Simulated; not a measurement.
# How long does CCSD(T) take for C5H15NSi?

C5H15NSi has 22 atoms, and is taken here as neutral and with spin multiplicity 1. A run at the CCSD(T)/def2-SVP level (177 basis functions) needed 3.4 s, on one NVIDIA H100 GPU and 2 threads of an AMD EPYC 7R13 (Zen 3), building on an earlier run.

Neighbour distances include: Si–N 1.74 Å, Si–C 1.88 Å, C–N 1.47 Å, C–C 1.53 to 1.54 Å. Single points, run with an electronic-structure code. Settings: no search from other starts. Each run used one NVIDIA H100 GPU and 2 threads of an AMD EPYC 7R13 (Zen 3).

| Method | Basis | Energy (hartree) | Correlation energy (hartree) | HOMO–LUMO gap (eV) | Wall time | Notes |
| --- | --- | --- | --- | --- | --- | --- |
| PBE-D4 | def2-TZVP (313 functions) | −543.44971 | – | 5.17 | 1.9 s | started from an earlier run |
| r²SCAN-D4 | def2-TZVP (313 functions) | −543.76409 | – | 5.95 | 2.0 s | started from an earlier run |
| HF | 6-31G (97 functions) | −541.31008 | – | 14.36 | 1.6 s |  |
| B3LYP-D4 | 6-31G (97 functions) | −543.76908 | – | 7.18 | 2.7 s |  |
| LC-ωPBE | def2-TZVP (313 functions) | −543.70585 | – | 12.15 | 1.7 s | started from an earlier run |
| PBE0-D4 | def2-TZVP (313 functions) | −543.52372 | – | 7.32 | 1.9 s | started from an earlier run |
| B2PLYP | def2-TZVP (313 functions) | −543.56887 | – | – | 2.7 s | 11 frozen orbitals; started from an earlier run |
| MP2 | def2-TZVP (313 functions) | −542.78020 | −1.18895 | – | 1.8 s | 11 frozen orbitals; started from an earlier run |
| RPA@PBE | def2-TZVP (313 functions) | −543.52822 | −2.01073 | – | 3.4 s | 11 frozen orbitals; started from an earlier run |
| CCSD(T) | def2-SVP (177 functions) | −542.34629 | −1.13148 | – | 3.4 s | 11 frozen orbitals; started from an earlier run |

No ratio to PBE-D4/def2-TZVP is drawn for the higher levels, because of different settings or a start from an earlier run.

The CCSD(T)/def2-SVP run was launched with `dft run in.yaml --threads 2 --pin off --events-out ev --progress --plain --max-ram 20480MiB --backend cuda --devices 0, --max-vram 18GiB`.

Each time is the wall time of a single run on a shared host, where other jobs can slow it. Other jobs may have used the GPU too. The program was a development build of December 2026, and later builds may differ in speed. The results hold for the settings shown, and need not be converged.
